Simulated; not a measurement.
# Timings for C8H16: r²SCAN and B3LYP

C8H16 (SMILES CCC1CCCCC1) has 24 atoms, and is taken here as neutral and with spin multiplicity 3, which need not be its ground state. A run at the B3LYP-D4/def2-TZVP level (344 basis functions) took 3.3 min, on 4 threads of an Intel Xeon at 2.5 GHz (Skylake/Cascade Lake). Every run below took under five minutes.

Neighbour distances: C–C 1.53 Å, C–H 1.09 to 1.10 Å. Single point, run with an electronic-structure code. Settings: def2-TZVP (344 functions); unrestricted. B3LYP-D4 took 3.3 min on 4 threads of an Intel Xeon at 2.5 GHz (Skylake/Cascade Lake). Result: energy −314.36431 hartree.

Another geometry was used too. Neighbour distances: C–C 1.52 to 1.53 Å, C–H 1.09 to 1.10 Å. Single point, run with an electronic-structure code. Settings: def2-SVP (192 functions); unrestricted; no search from other starts. r²SCAN-D4 took 14 s on 2 threads of an Intel Xeon Platinum 8259CL (Cascade Lake). Result: energy −313.77397 hartree.

The B3LYP-D4/def2-TZVP run was launched with `dft run input.yaml --threads 4 --pin off --max-ram 11264MiB --backend cpu --events-out ev --progress --plain --runs-dir out`.

Each time is the wall time of a single run on a shared host, where other jobs can slow it. The times of the program are those of a development build of December 2026. Unless noted, its times include a search for a lower state from other starts. Results belong to these settings; their convergence is not shown here.
